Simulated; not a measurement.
# EuRhIn2: results and run times by method

The system is a crystal of composition EuRhIn2. A relaxation of cell and atoms at the r²SCAN level (8 atoms, 8×8×4 k mesh) finished in 4.0 min, on 8 threads of an Intel Xeon Platinum 8259CL (Cascade Lake). Every run below took under five minutes.

Starting cell: 8 atoms, space group Cmcm, edges of 5.688, 5.688 and 8.033 Å, angles of 90°, 90° and 134.3°, 23.26 Å³ per atom. Relaxations of cell and atoms, computed with an electronic-structure code. Further output: populations. Settings: an 8×8×4 k mesh; spin-polarised.
- PBE (plane waves to 420 eV with PAW): 2.1 min on 8 threads of an Arm Neoverse V2; relaxed volume 23.34 Å³/atom, no gap, net moment 13.76 μB
- PBEsol (plane waves to 420 eV with PAW): 2.1 min on 8 threads of an Intel Xeon Platinum 8259CL (Cascade Lake); relaxed volume 22.01 Å³/atom, no gap, net moment 13.71 μB
- r²SCAN (plane waves to 500 eV with PAW): 4.0 min on 8 threads of an Intel Xeon Platinum 8259CL (Cascade Lake); relaxed volume 22.86 Å³/atom, no gap, net moment 13.98 μB

No ratio to PBE is drawn for r²SCAN, since the runs differ in hardware and settings.

The r²SCAN run was launched with `dft run input.yaml --threads 8 --pin off --max-ram 14336MiB --backend cpu --events-out ev --progress --plain --runs-dir out`.

Each time is the wall time of a single run on a host shared with other jobs, which makes it rough. The times of the program are those of a development build of December 2026. Some runs may not have reached the lowest state. Results belong to these settings; their convergence is not shown here.
